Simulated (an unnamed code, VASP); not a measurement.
# The cost of calculations on Ge18Si2

The system is an interface cell of composition Ge18Si2. A run at the HSE06 level (20 atoms, 4×4×1 k mesh) finished in 26 s in the unnamed code, on one NVIDIA GB300 GPU and 8 threads of an Arm Neoverse V2.

Cell: 20 atoms, edges of 3.842, 3.842 and 28.969 Å, angles of 90°. Single points with forces, populations and analysis of states, run with the unnamed code. Settings: a 4×4×1 k mesh; no spin polarisation. Each run used one NVIDIA GB300 GPU and 8 threads of an Arm Neoverse V2.

| Method | Basis | Gap (eV) | Largest force (eV/Å) | Wall time |
| --- | --- | --- | --- | --- |
| r²SCAN | PAW, 500 eV | 0.41 | 0.026 | 3.6 s |
| HSE06 | PAW, 420 eV | 0.72 | 0.013 | 26 s |

No ratio is drawn from the two times, since the runs differ in settings.

The cell is the same as above. Single points with forces and stress, run with VASP 6.6.1. Settings: no spin polarisation.

| Method | Basis | k mesh | Gap (eV) | Largest force (eV/Å) | Hardware | Notes |
| --- | --- | --- | --- | --- | --- | --- |
| PBEsol | PAW (Ge_d, Si), 410 eV | 6×6×1 | 0.12 | 0.013 | 1 MPI rank, AMD EPYC (Zen 5) |  |
| r²SCAN | PAW (Ge_d, Si), 450 eV | 4×4×1 | 0.40 | 0.017 | 1 MPI rank, Intel Xeon | also fields on a grid |

The HSE06 run was launched with `dft run in.yaml --threads 8 --pin off --max-ram 118750MiB --runs-dir r --events-out ev --progress --plain --backend cuda --devices 0,`.

Times are wall-clock times, each measured once on a shared host, where other jobs can slow it. Other jobs may have used the GPU too. The times of the unnamed code are those of a development build of December 2026. Gaps lie between the cell's highest filled and lowest empty level on the k mesh. The results hold for the settings shown, and need not be converged.
